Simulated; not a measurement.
# What PBE and CCSD(T) cost for ZnBH2Cl

ZnBH2Cl has 5 atoms, and is taken here as neutral and with spin multiplicity 1. A run at the CCSD(T)/def2-TZVPP level (165 basis functions) took 9.0 s, on 2 threads of an AMD EPYC 9R45 (Zen 5). Every run below took under ten seconds.

Neighbour distances: Zn–Cl 2.12 Å, Zn–B 2.05 Å, B–H 1.20 Å. Single points, run with an electronic-structure code. Settings: def2-TZVPP (165 functions). Each one ran with 2 threads of an AMD EPYC 9R45 (Zen 5).

| Method | Energy (hartree) | Correlation energy (hartree) | HOMO–LUMO gap (eV) | Wall time | Notes |
| --- | --- | --- | --- | --- | --- |
| PBE-D4 | −2265.17870 | – | – | 0.65 s |  |
| r²SCAN-D4 | −2265.61707 | – | – | 1.1 s |  |
| B3LYP-D4 | −2265.76059 | – | – | 0.90 s |  |
| PBE0-D4 | −2265.24280 | – | 5.26 | 0.90 s |  |
| ωB97M-V | −2265.54331 | – | – | 2.2 s |  |
| CCSD(T) | −2263.99513 | −0.80291 | – | 9.0 s | 15 frozen orbitals |

With matching settings and hardware, ωB97M-V took about 1.9 times as long as r²SCAN-D4, and CCSD(T) about 7.8 times. No ratio to r²SCAN-D4 is drawn for B3LYP-D4 or PBE0-D4, because of a very short run.

The CCSD(T) run was launched with `dft run in.yaml --threads 2 --pin off --events-out ev --progress --plain --max-ram 4352MiB`.

Times are wall-clock times, each measured once on a shared host, where other jobs can slow it. The times of the program are those of a development build of December 2026. Unless noted, its times include a search for a lower state from other starts. Results belong to these settings; their convergence is not shown here.
